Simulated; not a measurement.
# How long does CCSD(T) take for MgSnH3?

MgSnH3 (SMILES [MgH][SnH2+]) has 5 atoms, and is taken here with a charge of +1 and with spin multiplicity 1. A run at the CCSD(T)/def2-TZVPP level (124 basis functions) finished in 9.0 s, on 2 threads of an Intel Xeon Platinum 8488C (Sapphire Rapids).

Neighbour distances: Mg–Sn 2.92 Å, Sn–H 1.71 Å, Mg–H 1.67 Å. Single points, computed with an electronic-structure code. Settings: def2-TZVPP (124 functions); core potential. Each run used 2 threads of an Intel Xeon Platinum 8488C (Sapphire Rapids).

| Method | Energy (hartree) | Correlation energy (hartree) | HOMO–LUMO gap (eV) | Wall time | Notes |
| --- | --- | --- | --- | --- | --- |
| PBE-D4 | −415.74792 | – | – | 0.90 s |  |
| r²SCAN-D4 | −415.92919 | – | – | 1.4 s |  |
| B3LYP-D4 | −415.98640 | – | – | 1.1 s |  |
| PBE0-D4 | −415.77878 | – | 3.53 | 1.1 s |  |
| ωB97M-V | −415.80990 | – | – | 3.5 s |  |
| CCSD(T) | −414.97562 | −0.53500 | – | 9.0 s | 5 frozen orbitals |

At the same numerical settings on the same kind of machine, ωB97M-V took about 2.5 times as long as r²SCAN-D4, and CCSD(T) about 6.4 times.

The CCSD(T) run was launched with `dft run in.yaml --threads 2 --pin off --events-out ev --progress --plain --max-ram 4352MiB`.

Each time is the wall time of a single run on a shared host, where other jobs can slow it. The program was a development build of December 2026, and later builds may differ in speed. Unless noted, its times include a search for a lower state from other starts. Results belong to these settings; their convergence is not shown here.
